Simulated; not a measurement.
# AlSnSiH3F2 at 2 levels of theory: results, times and hardware

AlSnSiH3F2 has 8 atoms, and is taken here as neutral and with spin multiplicity 1. A run at the r²SCAN-D4/def2-SVP level (105 basis functions) finished in 1.3 s, on 2 threads of an Intel Xeon 6975P-C (Granite Rapids). Every run below took under ten seconds.

Neighbour distances: Sn–Si 2.65 Å, Al–F 1.67 to 1.72 Å, Sn–H 1.90 Å, Al–H 1.51 to 1.69 Å. No bond of normal length joins AlH2F2 and SnSiH, which come within 2.27 Å. Single points, run with an electronic-structure code. Each run used 2 threads of an Intel Xeon 6975P-C (Granite Rapids).
- r²SCAN-D4 (def2-SVP, 105 functions; no search from other starts; core potential): 1.3 s; energy −947.37528 hartree, HOMO–LUMO gap 1.06 eV
- HF (STO-3G, 58 functions): 0.68 s; energy −6685.65501 hartree

No ratio is drawn from the two times, since the runs differ in settings.

The r²SCAN-D4/def2-SVP run was launched with `dft run input.yaml --threads 2 --pin off --max-ram 4350MiB --events-out events.jsonl --progress --plain --runs-dir runs`.

Times are wall-clock times, each measured once on a shared host, where other jobs can slow it. The times of the program are those of a development build of December 2026. Unless noted, its times include a search for a lower state from other starts. The results hold for the settings shown, and need not be converged.
